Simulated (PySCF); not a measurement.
# What M06-2X and PBE0 cost for C3H8NO

C3H8NO (SMILES CCC(N)[O-]) has 13 atoms, and is taken here with a charge of −1 and with spin multiplicity 1. An NMR calculation at the PBE0/pcSseg-1 level (125 basis functions) finished in 13 s in PySCF, on 1 thread of an Intel Xeon at 2.7 GHz.

Neighbour distances include: C–O 1.30 Å, C–N 1.52 Å, C–C 1.52 to 1.56 Å, N–H 1.03 Å. NMR calculation, run with PySCF 2.14.0 (with in-house routines). Settings: pcSseg-1 (125 functions); density fitting. PBE0 took 13 s on 1 thread of an Intel Xeon at 2.7 GHz. Result: mean C shielding 134.6 ppm, mean H shielding 30.34 ppm, HOMO–LUMO gap 5.79 eV.

The geometry is the same as above. Single point, computed with PySCF 2.14.0 (with in-house routines). Settings: ma-def2-SVP (130 functions); density fitting; continuum solvent, benzonitrile. M06-2X took 19 s on 1 thread of an Intel Xeon at 2.7 GHz. Result: energy −248.91535 hartree, HOMO–LUMO gap 7.70 eV.

Times are wall-clock times, each measured once on a host shared with other jobs, which makes it rough. The results hold for the settings shown, and need not be converged.
